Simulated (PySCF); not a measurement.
# C4H8SSe: results and run times by method

C4H8SSe (SMILES C1C[Se]CCS1) has 14 atoms, and is taken here as neutral and with spin multiplicity 1. A run at the PBE0/6-311G** level (190 basis functions) needed 8.5 s in PySCF, on 1 thread of an Intel Xeon 6975P-C (Granite Rapids). Every run below took under ten seconds.

Neighbour distances: C–Se 1.97 to 1.99 Å, C–S 1.82 to 1.83 Å, C–C 1.51 to 1.52 Å, C–H 1.09 Å. Single points, run with PySCF 2.14.0 (with in-house routines). Settings: density fitting. Hardware for each run: 1 thread of an Intel Xeon 6975P-C (Granite Rapids).
- BHandHLYP (pcSseg-1, 173 functions): 7.2 s; energy −2956.54833 hartree, HOMO–LUMO gap 8.32 eV, dipole 1.95 D
- PBE0 (6-311G**, 190 functions): 8.5 s; energy −2956.37338 hartree, HOMO–LUMO gap 6.23 eV, dipole 1.99 D

No ratio is drawn from the two times, since the runs differ in settings.

Each time is the wall time of a single run on a host shared with other jobs, which makes it rough. The results hold for the settings shown, and need not be converged.
